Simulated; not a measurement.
# What HF and r²SCAN cost for C2HBeLi

C2HBeLi has 5 atoms, and is taken here as neutral and with spin multiplicity 1. A run at the r²SCAN-D4/def2-SVP level (51 basis functions) finished in 1.4 s, on 1 thread of an Arm Neoverse V2. Every run below took under ten seconds.

Neighbour distances: C–C 1.26 Å, Be–C 1.79 Å, Li–C 1.88 to 2.11 Å, C–H 1.08 Å. Single points, run with an electronic-structure code. Each one ran with 1 thread of an Arm Neoverse V2.
- r²SCAN-D4 (def2-SVP, 51 functions; no search from other starts): 1.4 s; energy −98.77615 hartree
- HF (STO-3G, 21 functions): 0.08 s; energy −96.95278 hartree

No cost ratio is given, since the runs differ in settings.

The r²SCAN-D4/def2-SVP run was launched with `dft run input.yaml --threads 1 --pin off --max-ram 2610MiB --events-out events.jsonl --progress --plain --runs-dir runs`.

Times are wall-clock times, each measured once on a host shared with other jobs, which makes it rough. The program was a development build of December 2026, and later builds may differ in speed. Unless noted, its times include a search for a lower state from other starts. Results belong to these settings; their convergence is not shown here.
